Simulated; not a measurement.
# The cost of calculations on RbCeTe2

The system is a crystal of composition RbCeTe2. A run at the PBEsol0 level (4 atoms, 4×4×4 k mesh) took 30 min, on 2 threads of an Intel Xeon Platinum 8488C (Sapphire Rapids).

Cell: 4 atoms, space group R-3m, edges of 8.862 Å, angles of 30.4°, 39.57 Å³ per atom. Single points with forces, stress and bands on a path, computed with an electronic-structure code. Settings: spin-polarised.
- LDA (all-electron LAPW; 7×7×7 mesh): 33 s on 4 threads of an Intel Xeon Platinum 8488C (Sapphire Rapids); no gap, pressure −2.2 GPa, net moment 1.00 μB
- PBEsol (all-electron LAPW; 7×7×7 mesh): 40 s on 4 threads of an Intel Xeon Platinum 8488C (Sapphire Rapids); gap 0.10 eV, pressure −1.0 GPa, net moment 1.00 μB
- r²SCAN (all-electron LAPW; 7×7×7 mesh): 72 s on 4 threads of an Intel Xeon Platinum 8488C (Sapphire Rapids); gap 1.06 eV, pressure 0.8 GPa, net moment 1.00 μB
- PBEsol0 (plane waves to 420 eV with PAW; 4×4×4 mesh; also fields on a grid): 30 min on 2 threads of an Intel Xeon Platinum 8488C (Sapphire Rapids); gap 2.77 eV, pressure −0.5 GPa, net moment 1.00 μB

No ratio to LDA is drawn for r²SCAN or PBEsol0, because of different hardware or settings or possibly different states.

The PBEsol0 run was launched with `dft run input.yaml --threads 2 --pin off --max-ram 5632MiB --backend cpu --events-out ev --progress --plain --runs-dir out`.

Each time is the wall time of a single run on a shared host, where other jobs can slow it. The times of the program are those of a development build of December 2026. With spin, its times can include a search for a lower state. Gaps are read on the k mesh, which can miss the band edges. Some runs may not have reached the lowest state. Results belong to these settings; their convergence is not shown here.
